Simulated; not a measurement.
# The cost of calculations on CH4O2Se

CH4O2Se (SMILES O.O=C[SeH]) has 8 atoms, and is taken here as neutral and with spin multiplicity 1. A run at the r²SCAN-D4/def2-SVP level (94 basis functions) finished in 1.4 s, on 2 threads of an Arm Neoverse V1.

Neighbour distances include: C–Se 1.89 Å, C–O 1.20 Å, Se–H 1.47 Å, O–H 0.96 to 0.97 Å. No bond of normal length joins CH2OSe and H2O, which come within 1.99 Å. Single points, computed with an electronic-structure code. Each one ran with 2 threads of an Arm Neoverse V1.

| Method | Basis | Energy (hartree) | Wall time | Notes |
| --- | --- | --- | --- | --- |
| r²SCAN-D4 | def2-SVP (94 functions) | −2591.95429 | 1.4 s | no search from other starts |
| HF | STO-3G (37 functions) | −2560.87785 | 0.18 s |  |

No cost ratio is given, since the runs differ in settings.

The r²SCAN-D4/def2-SVP run was launched with `dft run input.yaml --threads 2 --pin off --max-ram 4350MiB --events-out events.jsonl --progress --plain --runs-dir runs`.

Times are wall-clock times, each measured once on a shared host, where other jobs can slow it. The program was a development build of December 2026, and later builds may differ in speed. Unless noted, its times include a search for a lower state from other starts. Results belong to these settings; their convergence is not shown here.
